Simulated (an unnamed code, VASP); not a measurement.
# The cost of calculations on RuSbS

The system is a crystal of composition RuSbS. A relaxation of cell and atoms at the r²SCAN+rVV10 level (12 atoms, 4×4×4 k mesh) needed 1.9 h in VASP, with 1 MPI rank on an Intel Xeon (Emerald Rapids).

Starting cell: 12 atoms, space group P2_1/c, edges of 6.179, 6.108 and 6.185 Å, angles of 90°, 111.8° and 90°, 18.07 Å³ per atom. Relaxation of cell and atoms, computed with VASP 6.6.1. Settings: plane waves to 550 eV with PAW (Ru_pv, S, Sb); a 4×4×4 k mesh; no spin polarisation. r²SCAN+rVV10 took 1.9 h with 1 MPI rank on an Intel Xeon (Emerald Rapids). Result: relaxed volume 18.35 Å³/atom, gap 1.06 eV.

The time of r²SCAN+rVV10 includes a first relaxation with PBE, which took 24 min.

Starting cell: 12 atoms, space group P2_1/c, edges of 6.255, 6.187 and 6.267 Å, angles of 90°, 111.7° and 90°, 18.79 Å³ per atom. Relaxation of cell and atoms, computed with the unnamed code. Further output: fields on a grid. Settings: plane waves to 420 eV with PAW; a 4×4×4 k mesh; no spin polarisation; PBEsol. Result: relaxed volume 18.07 Å³/atom, gap 0.94 eV.

Each step of the r²SCAN+rVV10 run was launched with `mpirun -np 1 vasp_std > vasp.out`.

Times are wall-clock times, each measured once on a shared host, where other jobs can slow it. The unnamed code was a development build of December 2026. Gaps are read on the k mesh, which can miss the band edges. The results hold for the settings shown, and need not be converged.
